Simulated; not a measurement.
# The cost of calculations on C5H10S

C5H10S has 16 atoms, and is taken here with a charge of −1 and with spin multiplicity 2. A run at the PBE0/def2-SVPD level (207 basis functions) needed 6.3 s, on 4 threads of an Arm Neoverse V2. Every run below took under ten seconds.

Neighbour distances: C–S 1.85 Å, C–C 1.53 to 1.54 Å, C–H 1.11 Å. Single point, run with an electronic-structure code. Settings: def2-SVPD (207 functions); unrestricted; no search from other starts. PBE0 took 6.3 s on 4 threads of an Arm Neoverse V2. Result: energy −594.06675 hartree.

Another geometry was used too. Neighbour distances: C–S 1.91 Å, C–C 1.59 to 1.60 Å, C–H 1.14 to 1.15 Å. The geometry need not be a minimum. Single point with forces, run with an electronic-structure code. Settings: aug-cc-pVTZ (510 functions); restricted open-shell; no search from other starts. r²SCAN took 6.5 s on one NVIDIA H100 GPU and 2 threads of an AMD EPYC 7R13 (Zen 3). Result: energy −594.64257 hartree.

The PBE0/def2-SVPD run was launched with `dft run input.yaml --threads 4 --pin off --max-ram 8700MiB --events-out events.jsonl --progress --plain --runs-dir runs`.

Each time is the wall time of a single run on a host shared with other jobs, which makes it rough. Other jobs may have used the GPU too. The times of the program are those of a development build of December 2026. Results belong to these settings; their convergence is not shown here.
